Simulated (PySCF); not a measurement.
How long does B3LYP take for TmNH3?

TmNH3 has 5 atoms, and is taken here with a charge of +2 and with spin multiplicity 1. A run at the B3LYP level (60 basis functions) took 1.5 s in PySCF, on 2 threads of an Intel Xeon 6975P-C (Granite Rapids), building on an earlier run.

Neighbour distances: Tm–N 2.51 Å, N–H 1.03 Å. Single points with forces, computed with PySCF 2.14.0. Settings: Tm lcecp-0-SVP with ECP59, N def2-SVP, H def2-SVP (60 functions); density fitting; 13 f electrons in the core, outside the multiplicity; started from an earlier run. Hardware for each run: 2 threads of an Intel Xeon 6975P-C (Granite Rapids).

Method  Energy (hartree)  HOMO–LUMO gap (eV)  Wall time
B3LYP   −88.42865         7.24                1.5 s
ωB97X   −88.42878         12.67               1.7 s

No cost ratio is given, because of a start from an earlier run.

The B3LYP run was launched with:
    OMP_NUM_THREADS=2 python run.py

Times are wall-clock times, each measured once on a host shared with other jobs, which makes it rough. The results hold for the settings shown, and need not be converged.
